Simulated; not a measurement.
# What HF and r²SCAN cost for InSiH2OF

InSiH2OF has 6 atoms, and is taken here as neutral and with spin multiplicity 1. A run at the r²SCAN-D4/def2-SVP level (82 basis functions) finished in 0.72 s, on 2 threads of an Intel Xeon 6975P-C (Granite Rapids). Every run below took under ten seconds.

Neighbour distances: In–F 2.09 Å, Si–O 1.51 Å, Si–H 1.46 Å. No bond of normal length joins InF and SiH2O, which come within 2.70 Å. Single points, computed with an electronic-structure code. Each one ran with 2 threads of an Intel Xeon 6975P-C (Granite Rapids).

| Method | Basis | Energy (hartree) | HOMO–LUMO gap (eV) | Wall time | Notes |
| --- | --- | --- | --- | --- | --- |
| r²SCAN-D4 | def2-SVP (82 functions) | −655.66777 | 2.31 | 0.72 s | no search from other starts; core potential |
| HF | STO-3G (48 functions) | −6141.39489 | – | 0.26 s |  |

No cost ratio is given, since the runs differ in settings.

The r²SCAN-D4/def2-SVP run was launched with `dft run input.yaml --threads 2 --pin off --max-ram 4350MiB --events-out events.jsonl --progress --plain --runs-dir runs`.

Each time is the wall time of a single run on a shared host, where other jobs can slow it. The program was a development build of December 2026, and later builds may differ in speed. Unless noted, its times include a search for a lower state from other starts. The results hold for the settings shown, and need not be converged.
